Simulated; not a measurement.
# How long does r²SCAN take for BrF3?

The system is a periodic cell of composition BrF3. A relaxation of cell and atoms at the r²SCAN+rVV10 level (8 atoms, 4×4×4 k mesh) took 11 min, on 2 threads of an AMD EPYC 7R13 (Zen 3).

Starting cell: 8 atoms, space group P-1, edges of 5.878, 6.152 and 6.156 Å, angles of 66.5°, 81.3° and 69.6°, 23.91 Å³ per atom. Relaxation of cell and atoms, computed with an electronic-structure code. Further output: fields on a grid. Settings: plane waves to 500 eV with PAW; a 4×4×4 k mesh; no spin polarisation. r²SCAN+rVV10 took 11 min on 2 threads of an AMD EPYC 7R13 (Zen 3). Result: relaxed volume 15.58 Å³/atom, gap 2.65 eV.

Starting cell: 8 atoms, space group P-1, edges of 5.127, 5.194 and 5.210 Å, angles of 69.7°, 79.7° and 75°, 15.64 Å³ per atom. Relaxation of cell and atoms, run with an electronic-structure code. Settings: plane waves to 420 eV with PAW; a 4×4×4 k mesh; no spin polarisation. PBEsol took 3.8 min on 2 threads of an AMD EPYC 7R13 (Zen 3). Result: relaxed volume 23.91 Å³/atom, gap 2.58 eV.

The r²SCAN+rVV10 run was launched with `dft run input.yaml --threads 2 --pin off --max-ram 29491MiB --backend cpu --events-out ev --progress --plain --runs-dir out`.

Each time is the wall time of a single run on a host shared with other jobs, which makes it rough. The program was a development build of December 2026, and later builds may differ in speed. Gaps are read on the k mesh, which can miss the band edges. Results belong to these settings; their convergence is not shown here.
